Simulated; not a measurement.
# GeSiHF2 at 4 levels of theory: results, times and hardware

GeSiHF2 (SMILES F[SiH-](F)=[Ge]) has 5 atoms, and is taken here with a charge of −1 and with spin multiplicity 3, which need not be its ground state. A run at the CCSD(T)/def2-SVPD level (116 basis functions) took 23 s, on 2 threads of an Intel Xeon 6975P-C (Granite Rapids). Every run below took under a minute.

Neighbour distances: Ge–Si 2.39 Å, Si–F 1.68 Å, Si–H 1.52 Å. Single points, computed with an electronic-structure code. Settings: unrestricted. Each run used 2 threads of an Intel Xeon 6975P-C (Granite Rapids).

| Method | Basis | Energy (hartree) | Correlation energy (hartree) | Wall time | Notes |
| --- | --- | --- | --- | --- | --- |
| PBE0 | def2-TZVPD (186 functions) | −2566.46132 | – | 4.8 s | also forces |
| MP2 | def2-TZVPPD (199 functions) | −2564.85325 | −0.84136 | 3.9 s | 16 frozen orbitals |
| CCSD(T) | def2-SVPD (116 functions) | −2564.12560 | −0.72614 | 23 s | 16 frozen orbitals |

No ratio to PBE0/def2-TZVPD is drawn for MP2/def2-TZVPPD or CCSD(T)/def2-SVPD, since the runs differ in settings.

Another geometry was used too. Neighbour distances: Ge–Si 2.24 Å, Si–F 1.69 Å, Si–H 1.51 Å. Single point, computed with an electronic-structure code. Settings: def2-SVPD (116 functions); unrestricted; no search from other starts. r²SCAN-D4 took 1.8 s on 2 threads of an Intel Xeon 6975P-C (Granite Rapids). Result: energy −2566.31575 hartree.

The CCSD(T)/def2-SVPD run was launched with `dft run input.yaml --threads 2 --pin off --max-ram 4350MiB --events-out events.jsonl --progress --plain --runs-dir runs`.

Each time is the wall time of a single run on a shared host, where other jobs can slow it. The times of the program are those of a development build of December 2026. Unless noted, its times include a search for a lower state from other starts. The results hold for the settings shown, and need not be converged.
